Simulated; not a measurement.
# Timings for C2HBeN: r²SCAN, PBE0 and more

C2HBeN (SMILES [BeH][C]C#N) has 5 atoms, and is taken here as neutral and with spin multiplicity 1. A run at the PBE0/def2-TZVPD level (142 basis functions) needed 5.7 s, on 1 thread of an Intel Xeon at 2.5 GHz (Skylake/Cascade Lake).

Neighbour distances: C–N 1.19 Å, C–C 1.30 Å, Be–C 1.65 Å, Be–H 1.27 Å. Single points, run with an electronic-structure code. Each one ran with 1 thread of an Intel Xeon at 2.5 GHz (Skylake/Cascade Lake).
- r²SCAN-D4 (def2-SVP, 56 functions; no search from other starts): 8.1 s; energy −145.93592 hartree
- HF (STO-3G, 21 functions): 1.6 s; energy −143.39264 hartree

No cost ratio is given, since the runs differ in settings.

Another geometry was used too. Neighbour distances: C–N 1.20 Å, C–C 1.31 Å, Be–C 1.63 Å, Be–H 1.32 Å. Single point, run with an electronic-structure code. Settings: def2-TZVPD (142 functions). PBE0 took 5.7 s on 1 thread of an Intel Xeon at 2.5 GHz (Skylake/Cascade Lake). Result: energy −146.00366 hartree.

The PBE0/def2-TZVPD run was launched with `dft run input.yaml --threads 1 --pin off --max-ram 2610MiB --events-out events.jsonl --progress --plain --runs-dir runs`.

Times are wall-clock times, each measured once on a shared host, where other jobs can slow it. The program was a development build of December 2026, and later builds may differ in speed. Unless noted, its times include a search for a lower state from other starts. The results hold for the settings shown, and need not be converged.
